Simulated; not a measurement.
CBClO at 3 levels of theory: results, times and hardware

CBClO (SMILES O=C=BCl) has 4 atoms, and is taken here as neutral and with spin multiplicity 1. A run at the CCSD(T)/def2-TZVPP level (135 basis functions) finished in 8.1 s, on 2 threads of an Arm Neoverse V1. Every run below took under ten seconds.

Neighbour distances: B–Cl 1.70 Å, C–O 1.16 Å, B–C 1.48 Å. Single points, computed with an electronic-structure code. Each one ran with 2 threads of an Arm Neoverse V1.

Method   Basis                       Energy (hartree)  Correlation energy (hartree)  HOMO–LUMO gap (eV)  Dipole (D)  Wall time  Notes
PBE0     def2-TZVPD (160 functions)  −598.06031        –                             2.12                1.22        2.6 s      also forces
CCSD(T)  def2-TZVPP (135 functions)  −597.60700        −0.70647                      –                   –           8.1 s      8 frozen orbitals

No cost ratio is given, since the runs differ in settings.

Another geometry was used too. Neighbour distances: B–Cl 1.66 Å, C–O 1.18 Å, B–C 1.43 Å. Single point, run with an electronic-structure code. Settings: def2-SVP (60 functions); no search from other starts. r²SCAN-D4 took 0.78 s on 2 threads of an Arm Neoverse V1. Result: energy −597.94973 hartree.

The CCSD(T)/def2-TZVPP run was launched with:
    dft run input.yaml --threads 2 --pin off --max-ram 4350MiB --events-out events.jsonl --progress --plain --runs-dir runs

Each time is the wall time of a single run on a shared host, where other jobs can slow it. The program was a development build of December 2026, and later builds may differ in speed. Unless noted, its times include a search for a lower state from other starts. The results hold for the settings shown, and need not be converged.
